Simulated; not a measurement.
How long does RPA@PBE take for GaSn6?

GaSn6 has 7 atoms, and is taken here with a charge of +1 and with spin multiplicity 1. A run at the RPA@PBE/def2-SVP level (188 basis functions) needed 13 s, on 4 threads of an Arm Neoverse V2, building on an earlier run. Every run below took under a minute.

Neighbour distances: Sn–Sn 2.95 to 3.34 Å, Ga–Sn 3.11 Å. Single points, computed with an electronic-structure code. Settings: no search from other starts; core potential; started from an earlier run. Each run used 4 threads of an Arm Neoverse V2.

Method     Basis                      Energy (hartree)  Correlation energy (hartree)  HOMO–LUMO gap (eV)  Wall time  Notes
PBE-D4     def2-SVP (188 functions)   −3210.19096       –                             1.29                3.8 s
r²SCAN-D4  def2-TZVP (348 functions)  −3211.19401       –                             1.45                19 s
PBE0-D4    def2-SVP (188 functions)   −3210.24557       –                             2.48                8.5 s
MP2        def2-SVP (188 functions)   −3203.90986       −0.85922                      –                   9.5 s      33 frozen orbitals
RPA@PBE    def2-SVP (188 functions)   −3204.20823       −1.25058                      –                   13 s       33 frozen orbitals

No ratio to PBE-D4/def2-SVP is drawn for the higher levels, because of different settings or a start from an earlier run.

The RPA@PBE/def2-SVP run was launched with:
    dft run in.yaml --threads 4 --pin off --events-out ev --progress --plain --max-ram 4787MiB

Times are wall-clock times, each measured once on a shared host, where other jobs can slow it. The program was a development build of December 2026, and later builds may differ in speed. The results hold for the settings shown, and need not be converged.
